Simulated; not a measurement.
# How long does CCSDT(Q) take for CH6Si?

CH6Si has 8 atoms, and is taken here as neutral and with spin multiplicity 1. A run at the CCSDT(Q)/cc-pVDZ level (62 basis functions) finished in 58 s, on 1 thread of an Intel Xeon Platinum 8259CL (Cascade Lake). Every run below took under a minute.

Neighbour distances: Si–H 1.49 to 1.53 Å, C–H 1.09 Å. No bond of normal length joins CH3 and SiH3, which come within 1.42 Å. The geometry need not be a minimum. Single points, computed with an electronic-structure code. Settings: cc-pVDZ (62 functions). Each run used 1 thread of an Intel Xeon Platinum 8259CL (Cascade Lake).

| Method | Energy (hartree) | Correlation energy (hartree) | Dipole (D) | Wall time | Notes |
| --- | --- | --- | --- | --- | --- |
| PBE | −330.84655 | – | – | 7.0 s | unrestricted |
| r²SCAN | −331.00437 | – | 1.88 | 12 s | unrestricted; also forces |
| HF | −330.14657 | – | – | 1.8 s | unrestricted |
| B3LYP | −331.09007 | – | – | 11 s | unrestricted |
| PBE0 | −330.88050 | – | – | 2.4 s |  |
| ωB97M-V | −330.98508 | – | 2.05 | 27 s | unrestricted; also forces |
| B2PLYP | −330.86929 | – | – | 11 s | 6 frozen orbitals; unrestricted |
| MP2 | −330.40132 | −0.27295 | – | 0.69 s | 6 frozen orbitals |
| RPA@PBE | −330.62863 | −0.52231 | – | 9.5 s | 6 frozen orbitals; unrestricted |
| SC-NEVPT2(2,2) | −330.41079 | – | – | 1.6 s | frozen core |
| CCSD(T) | −330.46183 | −0.33346 | – | 6.0 s | 6 frozen orbitals; also forces |
| BCCD(T) | −330.46181 | −0.33344 | – | 2.8 s | 6 frozen orbitals |
| CCSDT(Q) | −330.46417 | −0.33581 | – | 58 s | 6 frozen orbitals |

On like hardware and at like settings, SC-NEVPT2(2,2) took about 0.68 times as long as PBE0, BCCD(T) about 1.2 times and CCSDT(Q) about 25 times. A ratio under one can come from fewer iterations or a quieter host. No ratio to PBE0 is drawn for the other higher levels, because of different settings or a very short run. ⟨S²⟩ of the unrestricted determinant reaches 0.76, against 0.00 for a pure spin state. CCSDT(Q) lies 2.34 millihartree below CCSD(T).

The CCSDT(Q) run was launched with `dft run in.yaml --threads 1 --pin off --events-out ev --progress --plain --max-ram 2393MiB`.

Each time is the wall time of a single run on a shared host, where other jobs can slow it. The program was a development build of December 2026, and later builds may differ in speed. Unless noted, its times include a search for a lower state from other starts. Results belong to these settings; their convergence is not shown here.
